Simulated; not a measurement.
# The cost of calculations on Si2PH2F

Si2PH2F (SMILES F[Si]1=[SiH]P1) has 6 atoms, and is taken here as neutral and with spin multiplicity 1. A run at the r²SCAN-D4/def2-SVP level (78 basis functions) needed 1.8 s, on 1 thread of an Intel Xeon at 2.7 GHz. Every run below took under ten seconds.

Neighbour distances include: Si–P 2.23 to 2.37 Å, Si–Si 2.34 Å, Si–F 1.65 Å, P–H 1.39 Å. Single points, run with an electronic-structure code. Hardware for each run: 1 thread of an Intel Xeon at 2.7 GHz.
- r²SCAN-D4 (def2-SVP, 78 functions; no search from other starts): 1.8 s; energy −1020.85687 hartree, HOMO–LUMO gap 1.19 eV
- HF (STO-3G, 34 functions): 0.20 s; energy −1007.20316 hartree

No ratio is drawn from the two times, since the runs differ in settings.

The r²SCAN-D4/def2-SVP run was launched with `dft run input.yaml --threads 1 --pin off --max-ram 2610MiB --events-out events.jsonl --progress --plain --runs-dir runs`.

Times are wall-clock times, each measured once on a host shared with other jobs, which makes it rough. The times of the program are those of a development build of December 2026. Unless noted, its times include a search for a lower state from other starts. The results hold for the settings shown, and need not be converged.
